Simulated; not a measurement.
# The cost of calculations on CH6SiTe

CH6SiTe has 9 atoms, and is taken here as neutral and with spin multiplicity 1. A run at the r²SCAN-D4/def2-SVP level (88 basis functions) finished in 1.4 s, on 2 threads of an Arm Neoverse V1. Every run below took under ten seconds.

Neighbour distances: Si–Te 2.50 Å, C–Te 2.15 Å, Si–H 1.50 Å, C–H 1.08 Å. No bond of normal length joins CH4SiTe, H and H, which come within 0.79 Å. Single points, computed with an electronic-structure code. Each one ran with 2 threads of an Arm Neoverse V1.

| Method | Basis | Energy (hartree) | Wall time | Notes |
| --- | --- | --- | --- | --- |
| r²SCAN-D4 | def2-SVP (88 functions) | −599.07990 | 1.4 s | no search from other starts; core potential |
| HF | STO-3G (47 functions) | −6873.55336 | 0.32 s |  |

No cost ratio is given, since the runs differ in settings.

The r²SCAN-D4/def2-SVP run was launched with `dft run input.yaml --threads 2 --pin off --max-ram 4350MiB --events-out events.jsonl --progress --plain --runs-dir runs`.

Times are wall-clock times, each measured once on a shared host, where other jobs can slow it. The program was a development build of December 2026, and later builds may differ in speed. Unless noted, its times include a search for a lower state from other starts. Results belong to these settings; their convergence is not shown here.
